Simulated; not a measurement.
What r²SCAN and CCSD(T) cost for C4H6OSSe

C4H6OSSe (SMILES CSC1[Se]CC1=O) has 13 atoms, and is taken here as neutral and with spin multiplicity 1. A run at the CCSD(T)/def2-SVP level (150 basis functions) took 36 s, on 4 threads of an Arm Neoverse V2.

Neighbour distances include: C–Se 1.99 to 2.05 Å, C–S 1.78 to 1.82 Å, C–O 1.20 Å, C–C 1.53 to 1.54 Å. Single points, computed with an electronic-structure code. Hardware for each run: 4 threads of an Arm Neoverse V2.

Method   Basis                       Energy (hartree)  Correlation energy (hartree)  Wall time  Notes
MP2      def2-TZVPP (329 functions)  −3028.60860       −1.34003                      9.3 s      19 frozen orbitals
CCSD(T)  def2-SVP (150 functions)    −3027.74444       −1.18113                      36 s       19 frozen orbitals

No cost ratio is given, since the runs differ in settings.

Another geometry was used too. Neighbour distances include: C–Se 1.98 to 2.02 Å, C–S 1.80 to 1.81 Å, C–O 1.19 Å, C–C 1.51 to 1.52 Å. Single point, run with an electronic-structure code. Settings: def2-SVP (150 functions); no search from other starts. r²SCAN-D4 took 1.9 s on 4 threads of an Arm Neoverse V2. Result: energy −3030.22516 hartree.

The CCSD(T)/def2-SVP run was launched with:
    dft run input.yaml --threads 4 --pin off --max-ram 7830MiB --events-out events.jsonl --progress --plain --runs-dir runs

Each time is the wall time of a single run on a host shared with other jobs, which makes it rough. The times of the program are those of a development build of December 2026. Unless noted, its times include a search for a lower state from other starts. Results belong to these settings; their convergence is not shown here.
